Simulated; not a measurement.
# BNH3O2F at 2 levels of theory: results, times and hardware

BNH3O2F (SMILES O=[B-](F)[NH2+]O) has 8 atoms, and is taken here as neutral and with spin multiplicity 1. A run at the r²SCAN-D4/def2-SVP level (85 basis functions) finished in 4.2 s, on 1 thread of an AMD EPYC (Zen 3). Every run below took under ten seconds.

Neighbour distances include: N–O 1.40 Å, B–F 1.32 Å, B–O 1.22 Å, B–N 1.88 Å. Single points, run with an electronic-structure code. Hardware for each run: 1 thread of an AMD EPYC (Zen 3).
- r²SCAN-D4 (def2-SVP, 85 functions; no search from other starts): 4.2 s; energy −331.33566 hartree
- HF (STO-3G, 28 functions): 0.49 s; energy −325.61275 hartree

No ratio is drawn from the two times, since the runs differ in settings.

The r²SCAN-D4/def2-SVP run was launched with `dft run input.yaml --threads 1 --pin off --max-ram 2610MiB --events-out events.jsonl --progress --plain --runs-dir runs`.

Each time is the wall time of a single run on a shared host, where other jobs can slow it. The program was a development build of December 2026, and later builds may differ in speed. Unless noted, its times include a search for a lower state from other starts. The results hold for the settings shown, and need not be converged.
